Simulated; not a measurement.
# The cost of calculations on C5H7FOS

C5H7FOS (SMILES CSC1=COC(F)C1) has 15 atoms, and is taken here as neutral and with spin multiplicity 1. A run at the CCSD(T)/def2-SVP level (151 basis functions) needed 42 s, on 4 threads of an Arm Neoverse V1. Every run below took under a minute.

Neighbour distances include: C–S 1.75 to 1.82 Å, C–F 1.38 Å, C–O 1.39 to 1.41 Å, C–C 1.35 to 1.54 Å. Single points, computed with an electronic-structure code. Each one ran with 4 threads of an Arm Neoverse V1.

| Method | Basis | Energy (hartree) | Correlation energy (hartree) | Wall time | Notes |
| --- | --- | --- | --- | --- | --- |
| MP2 | def2-TZVPP (357 functions) | −766.84789 | −1.47633 | 12 s | 12 frozen orbitals |
| CCSD(T) | def2-SVP (151 functions) | −766.07314 | −1.27305 | 42 s | 12 frozen orbitals |

No ratio is drawn from the two times, since the runs differ in settings.

Another geometry was used too. Neighbour distances include: C–S 1.74 to 1.81 Å, C–F 1.38 Å, C–O 1.38 to 1.39 Å, C–C 1.33 to 1.53 Å. Single point, run with an electronic-structure code. Settings: def2-SVP (151 functions); no search from other starts. r²SCAN-D4 took 2.1 s on 4 threads of an Arm Neoverse V1. Result: energy −767.35239 hartree.

The CCSD(T)/def2-SVP run was launched with `dft run input.yaml --threads 4 --pin off --max-ram 7830MiB --events-out events.jsonl --progress --plain --runs-dir runs`.

Times are wall-clock times, each measured once on a host shared with other jobs, which makes it rough. The times of the program are those of a development build of December 2026. Unless noted, its times include a search for a lower state from other starts. Results belong to these settings; their convergence is not shown here.
